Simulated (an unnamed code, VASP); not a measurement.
# What PBE and r²SCAN cost for BaTaO3

The system is a crystal of composition BaTaO3. A run at the r²SCAN level (5 atoms, 10×10×10 k mesh) took 5.5 s in the unnamed code, on 2 threads of an Intel Xeon 6975P-C (Granite Rapids).

Cell: 5 atoms, space group Pm-3m, edges of 4.118 Å, angles of 90°, 13.96 Å³ per atom. Single points with forces, stress and bands on a path, computed with the unnamed code. Settings: a 10×10×10 k mesh; no spin polarisation. Each run used 2 threads of an Intel Xeon 6975P-C (Granite Rapids).

| Method | Basis | Gap (eV) | Pressure (GPa) | Wall time |
| --- | --- | --- | --- | --- |
| PBE | PAW, 420 eV | none | 0.0 | 2.5 s |
| r²SCAN | PAW, 500 eV | none | −3.5 | 5.5 s |

No ratio is drawn from the two times, since the runs differ in settings.

Starting cell: 5 atoms, space group Pm-3m, edges of 4.233 Å, angles of 90°, 15.17 Å³ per atom. Relaxation of cell and atoms, computed with VASP 6.6.1. Settings: plane waves to 660 eV with PAW (Ba_sv, O, Ta_pv); a 4×4×4 k mesh; no spin polarisation. r²SCAN result: relaxed volume 13.88 Å³/atom, no gap.

The r²SCAN (unnamed code) run was launched with `dft run input.yaml --threads 2 --pin off --max-ram 5120MiB --backend cpu --events-out ev --progress --plain --runs-dir out`.

Each time is the wall time of a single run on a shared host, where other jobs can slow it. The unnamed code was a development build of December 2026, and later builds may differ in speed. Results belong to these settings; their convergence is not shown here.
